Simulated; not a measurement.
What PBE and MP2 cost for C4H14CuO2S2

C4H14CuO2S2 has 23 atoms, and is taken here with a charge of +2 and with spin multiplicity 4, which need not be its ground state. A run at the MP2/def2-SVP level (221 basis functions) finished in 17 s, on 4 threads of an Intel Xeon Platinum 8488C (Sapphire Rapids), building on an earlier run. Every run below took under a minute.

Neighbour distances include: Cu–S 2.33 Å, Cu–O 2.04 Å, C–S 1.80 Å, C–C 1.38 Å. No bond of normal length joins C2H10CuO2S2 and C2H4, which come within 2.83 Å. Single points, computed with an electronic-structure code. Settings: unrestricted; no search from other starts; started from an earlier run. Each one ran with 4 threads of an Intel Xeon Platinum 8488C (Sapphire Rapids).

Method        Basis                      Energy (hartree)  Correlation energy (hartree)  Wall time  Notes
PBE-D4        def2-TZVP (389 functions)  −2746.76983       –                             12 s
r²SCAN-D4     def2-TZVP (389 functions)  −2747.48998       –                             26 s
CAM-B3LYP-D4  def2-TZVP (389 functions)  −2747.69314       –                             58 s
LC-ωPBE       def2-TZVP (389 functions)  −2747.06275       –                             45 s
PBE0-D4       def2-TZVP (389 functions)  −2746.84025       –                             46 s
MP2           def2-SVP (221 functions)   −2743.49870       −1.43683                      17 s       25 frozen orbitals

No ratio to PBE-D4/def2-TZVP is drawn for the higher levels, because of different settings or a start from an earlier run.

The MP2/def2-SVP run was launched with:
    dft run in.yaml --threads 4 --pin off --events-out ev --progress --plain --max-ram 9574MiB

Times are wall-clock times, each measured once on a host shared with other jobs, which makes it rough. The program was a development build of December 2026, and later builds may differ in speed. Results belong to these settings; their convergence is not shown here.
